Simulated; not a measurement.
# How long does r²SCAN take for C2H2Si?

C2H2Si (SMILES [C]=C=[SiH2]) has 5 atoms, and is taken here as neutral and with spin multiplicity 1. A run at the r²SCAN-D4/def2-SVP level (56 basis functions) needed 1.3 s, on 1 thread of an Arm Neoverse V1.

Neighbour distances: Si–C 1.77 Å, C–C 1.25 Å, Si–H 1.46 Å. Single points, computed with an electronic-structure code. Each one ran with 1 thread of an Arm Neoverse V1.
- r²SCAN-D4 (def2-SVP, 56 functions; no search from other starts): 1.3 s; energy −366.48676 hartree
- HF (STO-3G, 21 functions): 0.08 s; energy −361.32355 hartree

No cost ratio is given, since the runs differ in settings.

The r²SCAN-D4/def2-SVP run was launched with `dft run input.yaml --threads 1 --pin off --max-ram 2610MiB --events-out events.jsonl --progress --plain --runs-dir runs`.

Each time is the wall time of a single run on a host shared with other jobs, which makes it rough. The program was a development build of December 2026, and later builds may differ in speed. Unless noted, its times include a search for a lower state from other starts. Results belong to these settings; their convergence is not shown here.
